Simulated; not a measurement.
# Al5As5: results and run times by method

Al5As5 has 10 atoms, and is taken here with a charge of +1 and with spin multiplicity 4, which need not be its ground state. A run at the MP2/def2-SVP level (250 basis functions) needed 60 s, on 4 threads of an Arm Neoverse V1, building on an earlier run. Every run below took under five minutes.

Neighbour distances: As–As 2.52 to 2.64 Å, Al–As 2.50 to 2.90 Å, Al–Al 2.59 to 2.86 Å. Single points, computed with an electronic-structure code. Settings: unrestricted; no search from other starts. Each one ran with 4 threads of an Arm Neoverse V1.

| Method | Basis | Energy (hartree) | Correlation energy (hartree) | Wall time | Notes |
| --- | --- | --- | --- | --- | --- |
| LDA | def2-SVP (250 functions) | −12368.14902 | – | 9.0 s | started from an earlier run |
| PBE-D4 | def2-SVP (250 functions) | −12387.45662 | – | 18 s | started from an earlier run |
| r²SCAN-D4 | def2-SVP (250 functions) | −12389.60721 | – | 54 s | started from an earlier run |
| HF | 6-31G (200 functions) | −12378.50421 | – | 37 s |  |
| B3LYP-D4 | 6-31G (200 functions) | −12389.83154 | – | 29 s |  |
| BHLYP-D4 | def2-SVP (250 functions) | −12389.64413 | – | 49 s | started from an earlier run |
| PBE0-D4 | def2-SVP (250 functions) | −12387.85609 | – | 43 s | started from an earlier run |
| MP2 | def2-SVP (250 functions) | −12380.16817 | −1.49106 | 60 s | 70 frozen orbitals; started from an earlier run |

At the same numerical settings on the same kind of machine, B3LYP-D4/6-31G took about 0.79 times as long as HF/6-31G. A ratio under one can come from fewer iterations or a quieter host. No ratio to HF/6-31G is drawn for BHLYP-D4/def2-SVP, PBE0-D4/def2-SVP or MP2/def2-SVP, since the runs differ in settings. ⟨S²⟩ of the unrestricted determinant reaches 3.94, against 3.75 for a pure spin state.

The MP2/def2-SVP run was launched with `dft run in.yaml --threads 4 --pin off --events-out ev --progress --plain --max-ram 6963MiB`.

Times are wall-clock times, each measured once on a shared host, where other jobs can slow it. The program was a development build of December 2026, and later builds may differ in speed. The results hold for the settings shown, and need not be converged.
